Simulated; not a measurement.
# C2H6BCl at 11 levels of theory: results, times and hardware

C2H6BCl has 10 atoms, and is taken here as neutral and with spin multiplicity 1. A run at the CCSD(T)/def2-TZVPP level (219 basis functions) finished in 2.7 min, on 2 threads of an Arm Neoverse N1. Every run below took under five minutes.

Neighbour distances include: C–Cl 1.86 Å, B–Cl 2.13 Å, C–C 1.50 Å, B–C 1.56 Å. Single points, run with an electronic-structure code. Each one ran with 2 threads of an Arm Neoverse N1.

| Method | Basis | Energy (hartree) | Correlation energy (hartree) | HOMO–LUMO gap (eV) | Dipole (D) | Wall time | Notes |
| --- | --- | --- | --- | --- | --- | --- | --- |
| LDA | def2-TZVPP (219 functions) | −562.36470 | – | 5.78 | – | 2.5 s |  |
| revPBE-D4 | def2-TZVPP (219 functions) | −564.81207 | – | 5.99 | – | 4.4 s |  |
| B97M-V | def2-TZVPP (219 functions) | −564.79893 | – | 6.65 | – | 21 s |  |
| r²SCAN-D4 | def2-TZVPP (219 functions) | −564.80742 | – | 6.57 | 2.02 | 11 s | also forces |
| CAM-B3LYP-D4 | def2-TZVPP (219 functions) | −564.85736 | – | 10.80 | – | 6.5 s |  |
| HSE06-D4 | def2-TZVPP (219 functions) | −564.60825 | – | 7.55 | – | 6.5 s |  |
| PBE0-D4 | def2-TZVPP (219 functions) | −564.62350 | – | 8.34 | – | 6.0 s |  |
| PBE-QIDH | def2-TZVPP (219 functions) | −564.51997 | – | – | – | 11 s | 8 frozen orbitals |
| MP2 | def2-QZVPP (421 functions) | −564.15696 | −0.69788 | – | – | 42 s | 8 frozen orbitals |
| RPA@PBE | def2-TZVPP (219 functions) | −564.51318 | −1.11391 | – | – | 11 s | 8 frozen orbitals |
| CCSD(T) | def2-TZVPP (219 functions) | −564.16941 | −0.72802 | – | – | 2.7 min | 8 frozen orbitals |

On like hardware and at like settings, PBE-QIDH/def2-TZVPP took about 4.4 times as long as LDA/def2-TZVPP, RPA@PBE/def2-TZVPP about 4.2 times and CCSD(T)/def2-TZVPP about 64 times. No ratio to LDA/def2-TZVPP is drawn for r²SCAN-D4/def2-TZVPP or MP2/def2-QZVPP, since the runs differ in settings.

The CCSD(T)/def2-TZVPP run was launched with `dft run in.yaml --threads 2 --pin off --events-out ev --progress --plain --max-ram 4352MiB`.

Times are wall-clock times, each measured once on a shared host, where other jobs can slow it. The program was a development build of December 2026, and later builds may differ in speed. Unless noted, its times include a search for a lower state from other starts. The results hold for the settings shown, and need not be converged.
